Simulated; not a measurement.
# AlSiH2OF at 6 levels of theory: results, times and hardware

AlSiH2OF has 6 atoms, and is taken here as neutral and with spin multiplicity 1. A run at the CCSD(T)/def2-TZVPP level (174 basis functions) needed 35 s, on 2 threads of an Arm Neoverse V2. Every run below took under a minute.

Neighbour distances include: Al–Si 2.27 Å, Si–F 1.60 Å, Si–O 1.66 Å, Al–O 1.75 Å. Single points, run with an electronic-structure code. Settings: def2-TZVPP (174 functions). Each one ran with 2 threads of an Arm Neoverse V2.

| Method | Energy (hartree) | Correlation energy (hartree) | HOMO–LUMO gap (eV) | Wall time | Notes |
| --- | --- | --- | --- | --- | --- |
| PBE-D4 | −707.92948 | – | – | 1.8 s |  |
| r²SCAN-D4 | −708.25765 | – | – | 4.2 s |  |
| B3LYP-D4 | −708.43530 | – | – | 2.5 s |  |
| PBE0-D4 | −707.97413 | – | 4.81 | 2.5 s |  |
| ωB97M-V | −708.30594 | – | – | 9.5 s |  |
| CCSD(T) | −707.22613 | −0.71548 | – | 35 s | 12 frozen orbitals |

At the same numerical settings on the same kind of machine, r²SCAN-D4 took about 2.3 times as long as PBE-D4, ωB97M-V about 5.3 times and CCSD(T) about 19 times.

The CCSD(T) run was launched with `dft run in.yaml --threads 2 --pin off --events-out ev --progress --plain --max-ram 4352MiB`.

Times are wall-clock times, each measured once on a shared host, where other jobs can slow it. The program was a development build of December 2026, and later builds may differ in speed. Unless noted, its times include a search for a lower state from other starts. The results hold for the settings shown, and need not be converged.
